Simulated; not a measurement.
# Al4P5 at 7 levels of theory: results, times and hardware

Al4P5 has 9 atoms, and is taken here with a charge of −1 and with spin multiplicity 1. A run at the CCSD(T)/def2-SVPD level (216 basis functions) took 71 s, on 4 threads of an Arm Neoverse V2, building on an earlier run.

Neighbour distances: P–P 2.23 to 2.35 Å, Al–P 2.32 to 2.60 Å, Al–Al 2.82 Å. Single points, run with an electronic-structure code. Settings: no search from other starts; started from an earlier run. Each run used 4 threads of an Arm Neoverse V2.

| Method | Basis | Energy (hartree) | Correlation energy (hartree) | HOMO–LUMO gap (eV) | Wall time | Notes |
| --- | --- | --- | --- | --- | --- | --- |
| BLYP-D4 | def2-TZVPD (387 functions) | −2676.85220 | – | 1.09 | 13 s |  |
| revPBE-D4 | def2-TZVPD (387 functions) | −2676.35172 | – | 1.06 | 12 s |  |
| r²SCAN-D4 | def2-TZVPD (387 functions) | −2676.57631 | – | 1.15 | 27 s |  |
| PBE0-D4 | def2-TZVPD (387 functions) | −2675.74728 | – | 2.32 | 26 s |  |
| r²SCANh-D4 | def2-TZVPD (387 functions) | −2676.55645 | – | 1.64 | 39 s |  |
| RPA@PBE | def2-SVPD (216 functions) | −2672.03233 | −1.45510 | – | 9.0 s | 45 frozen orbitals |
| CCSD(T) | def2-SVPD (216 functions) | −2671.66549 | −1.00247 | – | 71 s | 45 frozen orbitals |

No ratio to BLYP-D4/def2-TZVPD is drawn for the higher levels, because of different settings or a start from an earlier run.

The CCSD(T)/def2-SVPD run was launched with `dft run in.yaml --threads 4 --pin off --events-out ev --progress --plain --max-ram 4787MiB`.

Times are wall-clock times, each measured once on a host shared with other jobs, which makes it rough. The program was a development build of December 2026, and later builds may differ in speed. The results hold for the settings shown, and need not be converged.
